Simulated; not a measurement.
# What PBE and MP2 cost for SeF5

SeF5 (SMILES F[Se+](F)(F)(F)F) has 6 atoms, and is taken here with a charge of +1 and with spin multiplicity 1. A run at the MP2/def2-QZVPP level (360 basis functions) finished in 11 s, on 4 threads of an Intel Xeon at 2.6 GHz (Ice Lake).

Neighbour distances: Se–F 1.64 to 1.66 Å. Single points, run with an electronic-structure code. Each one ran with 4 threads of an Intel Xeon at 2.6 GHz (Ice Lake).

| Method | Basis | Energy (hartree) | Correlation energy (hartree) | Wall time | Notes |
| --- | --- | --- | --- | --- | --- |
| LDA | def2-TZVPP | −2893.97389 | – | 0.77 s |  |
| PBE-D4 | def2-TZVPP | −2899.71601 | – | 1.1 s |  |
| r²SCAN-D4 | def2-TZVPP | −2900.31825 | – | 2.1 s |  |
| B3LYP-D4 | def2-TZVPP | −2900.54060 | – | 1.8 s |  |
| PBE0-D4 | def2-SVP (102 functions) | −2898.80419 | – | 0.87 s |  |
| ωB97M-V | def2-TZVPP | −2900.26875 | – | 4.7 s |  |
| B2PLYP | def2-TZVPP | −2899.87734 | – | 3.2 s | 14 frozen orbitals |
| MP2 | def2-QZVPP (360 functions) | −2898.80223 | −1.96532 | 11 s | 14 frozen orbitals |
| CCSD(T) | def2-TZVPP | −2898.34628 | −1.58793 | 33 s | 14 frozen orbitals |

At the same numerical settings on the same kind of machine, ωB97M-V/def2-TZVPP took about 4.1 times as long as PBE-D4/def2-TZVPP, B2PLYP/def2-TZVPP about 2.8 times and CCSD(T)/def2-TZVPP about 28 times. No ratio to PBE-D4/def2-TZVPP is drawn for PBE0-D4/def2-SVP or MP2/def2-QZVPP, since the runs differ in settings.

The MP2/def2-QZVPP run was launched with `dft run input.yaml --threads 4 --pin off --max-ram 10240MiB --backend cpu --events-out ev --progress --plain --runs-dir out`.

Each time is the wall time of a single run on a host shared with other jobs, which makes it rough. The times of the program are those of a development build of December 2026. Unless noted, its times include a search for a lower state from other starts. Results belong to these settings; their convergence is not shown here.
